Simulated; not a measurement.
# The cost of calculations on CH6ClGaSn

CH6ClGaSn (SMILES [CH3][Sn+]([Cl])[GaH3-]) has 10 atoms, and is taken here as neutral and with spin multiplicity 1. A run at the r²SCAN-D4/def2-SVP level (120 basis functions) took 1.9 s, on 2 threads of an Intel Xeon 6975P-C (Granite Rapids). Every run below took under ten seconds.

Neighbour distances include: Ga–Sn 2.98 Å, Sn–Cl 2.34 Å, Sn–C 2.27 Å, Ga–H 1.56 to 1.58 Å. Single points, run with an electronic-structure code. Hardware for each run: 2 threads of an Intel Xeon 6975P-C (Granite Rapids).

| Method | Basis | Energy (hartree) | HOMO–LUMO gap (eV) | Wall time | Notes |
| --- | --- | --- | --- | --- | --- |
| r²SCAN-D4 | def2-SVP (120 functions) | −2640.67632 | 2.81 | 1.9 s | no search from other starts; core potential |
| HF | STO-3G (65 functions) | −8359.69637 | – | 0.93 s |  |

No cost ratio is given, since the runs differ in settings.

The r²SCAN-D4/def2-SVP run was launched with `dft run input.yaml --threads 2 --pin off --max-ram 4350MiB --events-out events.jsonl --progress --plain --runs-dir runs`.

Times are wall-clock times, each measured once on a shared host, where other jobs can slow it. The times of the program are those of a development build of December 2026. Unless noted, its times include a search for a lower state from other starts. Results belong to these settings; their convergence is not shown here.
